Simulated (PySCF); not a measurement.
# How long does CCSD(T) take for HfSiH8O4?

HfSiH8O4 has 14 atoms, and is taken here as neutral and with spin multiplicity 1. A run at the CCSD(T)/def2-SVP level (146 basis functions) took 96 s in PySCF, on 8 threads of an Intel Xeon 6975P-C (Granite Rapids). Every run below took under five minutes.

Neighbour distances include: Hf–Si 3.09 Å, Hf–O 1.92 to 2.08 Å, Si–O 1.73 Å, Hf–H 2.32 Å. The geometry comes from a search for a transition state. Single points, run with PySCF 2.14.0. Settings: density fitting; core potential. Hardware for each run: 8 threads of an Intel Xeon 6975P-C (Granite Rapids).

| Method | Basis | Energy (hartree) | Correlation energy (hartree) | HOMO–LUMO gap (eV) | Dipole (D) | Wall time | Notes |
| --- | --- | --- | --- | --- | --- | --- | --- |
| PBE-D4 | def2-TZVPP (334 functions) | −643.13791 | – | 5.40 | 2.82 | 11 s |  |
| SVWN5 | def2-TZVPP (334 functions) | −640.14170 | – | 5.29 | 2.75 | 7.8 s |  |
| r²SCAN-D4 | def2-TZVPP (334 functions) | −643.44072 | – | 6.15 | 2.82 | 18 s |  |
| B3LYP-D4 | def2-TZVPP (334 functions) | −643.64611 | – | 6.89 | 2.77 | 9.9 s |  |
| PBE0-D4 | def2-TZVPP (334 functions) | −643.12735 | – | 7.36 | 2.74 | 9.3 s |  |
| ωB97M-V | def2-TZVPP (334 functions) | −643.37953 | – | 10.68 | 2.79 | 37 s |  |
| PBE-QIDH | def2-TZVPP (334 functions) | −642.91991 | – | – | – | 11 s | 9 frozen orbitals |
| MP2 | def2-TZVPP (334 functions) | −642.33869 | −1.47048 | – | – | 4.8 s | 9 frozen orbitals |
| CCSD(T) | def2-SVP (146 functions) | −641.54975 | −1.19309 | – | – | 96 s | 9 frozen orbitals |

At the same numerical settings on the same kind of machine, r²SCAN-D4/def2-TZVPP took about 1.7 times as long as PBE-D4/def2-TZVPP, ωB97M-V/def2-TZVPP about 3.4 times and PBE-QIDH/def2-TZVPP about as long. No ratio to PBE-D4/def2-TZVPP is drawn for MP2/def2-TZVPP or CCSD(T)/def2-SVP, because of different settings or possibly different loads on the hosts.

The CCSD(T)/def2-SVP run was launched with `python input.py`.

Each time is the wall time of a single run on a shared host, where other jobs can slow it. Results belong to these settings; their convergence is not shown here.
